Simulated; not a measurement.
# Timings for Si4H4: HF and r²SCAN

Si4H4 (SMILES [Si]=[SiH][SiH]=[SiH2]) has 8 atoms, and is taken here as neutral and with spin multiplicity 1. A run at the r²SCAN-D4/def2-SVP level (92 basis functions) took 4.2 s, on 1 thread of an Intel Xeon at 2.5 GHz (Skylake/Cascade Lake). Every run below took under ten seconds.

Neighbour distances: Si–Si 2.20 to 2.27 Å, Si–H 1.48 to 1.53 Å. Single points, computed with an electronic-structure code. Hardware for each run: 1 thread of an Intel Xeon at 2.5 GHz (Skylake/Cascade Lake).
- r²SCAN-D4 (def2-SVP, 92 functions; no search from other starts): 4.2 s; energy −1159.74178 hartree, HOMO–LUMO gap 0.92 eV
- HF (STO-3G, 40 functions): 1.1 s; energy −1144.46620 hartree

No cost ratio is given, since the runs differ in settings.

The r²SCAN-D4/def2-SVP run was launched with `dft run input.yaml --threads 1 --pin off --max-ram 2610MiB --events-out events.jsonl --progress --plain --runs-dir runs`.

Each time is the wall time of a single run on a host shared with other jobs, which makes it rough. The times of the program are those of a development build of December 2026. Unless noted, its times include a search for a lower state from other starts. Results belong to these settings; their convergence is not shown here.
